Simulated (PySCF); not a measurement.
# How long does PBE0 take for C3H7ClO2Si?

C3H7ClO2Si (SMILES Cl[SiH]1OCCCO1) has 14 atoms, and is taken here as neutral and with spin multiplicity 1. An NMR calculation at the PBE0/pcSseg-1 level (168 basis functions) took 20 s in PySCF, on 1 thread of an Intel Xeon Platinum 8488C (Sapphire Rapids). Every run below took under a minute.

Neighbour distances include: Si–Cl 2.07 Å, Si–O 1.65 Å, C–O 1.42 Å, C–C 1.52 Å. TDDFT calculation with polarisability, computed with PySCF 2.14.0 (with in-house routines). Settings: def2-SVPD (213 functions); density fitting; continuum solvent, chloroform. CAM-B3LYP (6 singlets) took 37 s on 1 thread of an Intel Xeon Platinum 8488C (Sapphire Rapids). Result: lowest singlet excitation 8.04 eV, HOMO–LUMO gap 10.96 eV.

The geometry is the same as above. NMR calculation, run with PySCF 2.14.0 (with in-house routines). Settings: pcSseg-1 (168 functions); density fitting; continuum solvent, dimethylsulfoxide. PBE0 took 20 s on 1 thread of an Intel Xeon Platinum 8488C (Sapphire Rapids). Result: mean C shielding 129.2 ppm, mean H shielding 27.56 ppm, HOMO–LUMO gap 9.42 eV.

Times are wall-clock times, each measured once on a shared host, where other jobs can slow it. Results belong to these settings; their convergence is not shown here.
